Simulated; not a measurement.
How long does CCSD(T) take for CH6AlFSSi?

CH6AlFSSi has 11 atoms, and is taken here as neutral and with spin multiplicity 1. A run at the CCSD(T)/def2-TZVPP level (272 basis functions) finished in 2.9 min, on 4 threads of an Arm Neoverse V2.

Neighbour distances include: Al–S 2.55 Å, Al–Si 2.45 Å, C–S 1.86 Å, Al–C 1.97 Å. Single points, computed with an electronic-structure code. Each run used 4 threads of an Arm Neoverse V2.

Method      Basis                       Energy (hartree)  Correlation energy (hartree)  HOMO–LUMO gap (eV)  Dipole (D)  Wall time  Notes
LDA         def2-TZVPP (272 functions)  −1067.12253       –                             4.22                –           1.3 s
revPBE-D4   def2-TZVPP (272 functions)  −1071.53269       –                             4.32                –           2.0 s
B97M-V      def2-TZVPP (272 functions)  −1071.46946       –                             4.70                –           8.5 s
r²SCAN-D4   def2-TZVPP (272 functions)  −1071.59176       –                             4.77                0.79        4.8 s      also forces
HSE06-D4    def2-TZVPP (272 functions)  −1071.19674       –                             5.47                –           3.5 s
PBE0-D4     def2-TZVPP (272 functions)  −1071.22390       –                             6.23                –           3.2 s
r²SCAN0-D4  def2-TZVPP (272 functions)  −1071.56030       –                             6.53                –           5.5 s
B2PLYP      def2-TZVPP (272 functions)  −1071.27383       –                             –                   –           6.0 s      17 frozen orbitals
MP2         def2-QZVPP (504 functions)  −1070.14369       −0.87213                      –                   –           27 s       17 frozen orbitals
RPA@PBE     def2-TZVPP (272 functions)  −1070.55106       −1.38638                      –                   –           6.0 s      17 frozen orbitals
CCSD(T)     def2-TZVPP (272 functions)  −1070.13806       −0.89979                      –                   –           2.9 min    17 frozen orbitals

At the same numerical settings on the same kind of machine, B2PLYP/def2-TZVPP took about 4.6 times as long as LDA/def2-TZVPP, RPA@PBE/def2-TZVPP about 4.6 times and CCSD(T)/def2-TZVPP about 130 times. No ratio to LDA/def2-TZVPP is drawn for r²SCAN-D4/def2-TZVPP or MP2/def2-QZVPP, since the runs differ in settings.

Times are wall-clock times, each measured once on a host shared with other jobs, which makes it rough. The times of the program are those of a development build of December 2026. Unless noted, its times include a search for a lower state from other starts. The results hold for the settings shown, and need not be converged.
